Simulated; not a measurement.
# Timings for C5H9ClO2: r²SCAN, CCSD(T) and more

C5H9ClO2 (SMILES COC1CC(Cl)CO1) has 17 atoms, and is taken here as neutral and with spin multiplicity 1. A run at the CCSD(T)/def2-SVP level (161 basis functions) finished in 96 s, on 2 threads of an Intel Xeon at 2.7 GHz. Every run below took under five minutes.

Neighbour distances: C–Cl 1.80 Å, C–O 1.39 to 1.42 Å, C–C 1.53 to 1.54 Å, C–H 1.10 to 1.11 Å. Single points, computed with an electronic-structure code. Hardware for each run: 2 threads of an Intel Xeon at 2.7 GHz.

| Method | Basis | Energy (hartree) | Correlation energy (hartree) | Wall time | Notes |
| --- | --- | --- | --- | --- | --- |
| MP2 | def2-TZVPP (385 functions) | −805.43901 | −1.50389 | 32 s | 12 frozen orbitals |
| CCSD(T) | def2-SVP (161 functions) | −804.68197 | −1.30172 | 96 s | 12 frozen orbitals |

No cost ratio is given, since the runs differ in settings.

Another geometry was used too. Neighbour distances: C–Cl 1.77 Å, C–O 1.40 to 1.41 Å, C–C 1.53 to 1.54 Å, C–H 1.09 to 1.10 Å. Single point, run with an electronic-structure code. Settings: def2-SVP (161 functions); no search from other starts. r²SCAN-D4 took 3.9 s on 2 threads of an Intel Xeon at 2.7 GHz. Result: energy −805.95689 hartree, HOMO–LUMO gap 6.87 eV.

The CCSD(T)/def2-SVP run was launched with `dft run input.yaml --threads 2 --pin off --max-ram 5220MiB --events-out events.jsonl --progress --plain --runs-dir runs`.

Times are wall-clock times, each measured once on a shared host, where other jobs can slow it. The times of the program are those of a development build of December 2026. Unless noted, its times include a search for a lower state from other starts. Results belong to these settings; their convergence is not shown here.
